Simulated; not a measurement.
# Timings for C3H2Al: HF and r²SCAN

C3H2Al (SMILES [CH2+]C#[C][Al]) has 6 atoms, and is taken here with a charge of +1 and with spin multiplicity 3, which need not be its ground state. A run at the r²SCAN-D4/def2-SVP level (70 basis functions) took 3.6 s, on 1 thread of an Arm Neoverse V1. Every run below took under ten seconds.

Neighbour distances: Al–C 1.89 Å, C–C 1.25 to 1.33 Å, C–H 1.08 Å. Single points, computed with an electronic-structure code. Settings: unrestricted. Hardware for each run: 1 thread of an Arm Neoverse V1.
- r²SCAN-D4 (def2-SVP, 70 functions; no search from other starts): 3.6 s; energy −357.27755 hartree
- HF (STO-3G, 26 functions): 0.40 s; energy −352.11349 hartree

No cost ratio is given, since the runs differ in settings. ⟨S²⟩ of the unrestricted determinant reaches 2.53, against 2.00 for a pure spin state.

The r²SCAN-D4/def2-SVP run was launched with `dft run input.yaml --threads 1 --pin off --max-ram 2610MiB --events-out events.jsonl --progress --plain --runs-dir runs`.

Times are wall-clock times, each measured once on a host shared with other jobs, which makes it rough. The times of the program are those of a development build of December 2026. Unless noted, its times include a search for a lower state from other starts. The results hold for the settings shown, and need not be converged.
